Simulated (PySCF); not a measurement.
# Timings for TmH2OI3: revPBE and ωB97X

TmH2OI3 has 7 atoms, and is taken here as neutral and with spin multiplicity 1. A run at the ωB97X level (135 basis functions) finished in 32 s in PySCF, on 4 threads of an Intel Xeon at 2.5 GHz (Skylake/Cascade Lake), building on an earlier run. Every run below took under a minute.

Neighbour distances: Tm–I 2.81 to 2.83 Å, Tm–O 2.31 Å, O–H 0.97 Å. Single points with forces, run with PySCF 2.14.0. Settings: Tm lcecp-1-SVP with ECP58, I def2-SVP with ECP28, O def2-SVP, H def2-SVP (135 functions); density fitting; 12 f electrons in the core, outside the multiplicity; started from an earlier run. Each run used 4 threads of an Intel Xeon at 2.5 GHz (Skylake/Cascade Lake).
- revPBE: 24 s; energy −1008.69401 hartree, HOMO–LUMO gap 3.94 eV, dipole 5.50 D
- ωB97X: 32 s; energy −1008.70096 hartree, HOMO–LUMO gap 9.55 eV, dipole 5.74 D

No ratio is drawn from the two times, because of a start from an earlier run.

The ωB97X run was launched with `OMP_NUM_THREADS=4 python run.py`.

Each time is the wall time of a single run on a shared host, where other jobs can slow it. Results belong to these settings; their convergence is not shown here.
